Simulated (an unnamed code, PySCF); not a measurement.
# The cost of calculations on C2H10GeN2Si

C2H10GeN2Si (SMILES CN=[CH][GeH2][NH][SiH3]) has 16 atoms, and is taken here as neutral and with spin multiplicity 1. A run at the CCSD(T)/def2-SVP level (156 basis functions) needed 47 s in the unnamed code, on 4 threads of an Arm Neoverse V1.

Neighbour distances include: Ge–N 1.85 Å, Ge–C 2.00 Å, Si–N 1.74 Å, C–N 1.27 to 1.44 Å. Single points, computed with the unnamed code. Each run used 4 threads of an Arm Neoverse V1.

| Method | Basis | Energy (hartree) | Correlation energy (hartree) | Wall time | Notes |
| --- | --- | --- | --- | --- | --- |
| MP2 | def2-TZVPP (354 functions) | −2555.97512 | −1.13533 | 13 s | 18 frozen orbitals |
| CCSD(T) | def2-SVP (156 functions) | −2555.28636 | −1.03558 | 47 s | 18 frozen orbitals |

No cost ratio is given, since the runs differ in settings.

Another geometry was used too. Neighbour distances include: Ge–N 1.84 Å, Ge–C 1.98 Å, Si–N 1.73 Å, C–N 1.26 to 1.43 Å. TDDFT calculation with polarisability, run with PySCF 2.14.0 (with in-house routines). Settings: def2-SVPD (222 functions); density fitting; continuum solvent, dimethylsulfoxide; CAM-B3LYP (6 singlets). Result: lowest singlet excitation 4.28 eV, HOMO–LUMO gap 8.40 eV.

Another geometry was used too. Neighbour distances include: Ge–N 1.82 Å, Ge–C 1.99 Å, Si–N 1.73 Å, C–N 1.25 to 1.42 Å. Single point, computed with the unnamed code. Settings: def2-SVP (156 functions); no search from other starts. r²SCAN-D4 took 2.4 s on 4 threads of an Arm Neoverse V1. Result: energy −2557.57244 hartree.

The CCSD(T)/def2-SVP run was launched with `dft run input.yaml --threads 4 --pin off --max-ram 7830MiB --events-out events.jsonl --progress --plain --runs-dir runs`.

Times are wall-clock times, each measured once on a shared host, where other jobs can slow it. The times of the unnamed code are those of a development build of December 2026. Unless noted, its times include a search for a lower state from other starts. The results hold for the settings shown, and need not be converged.
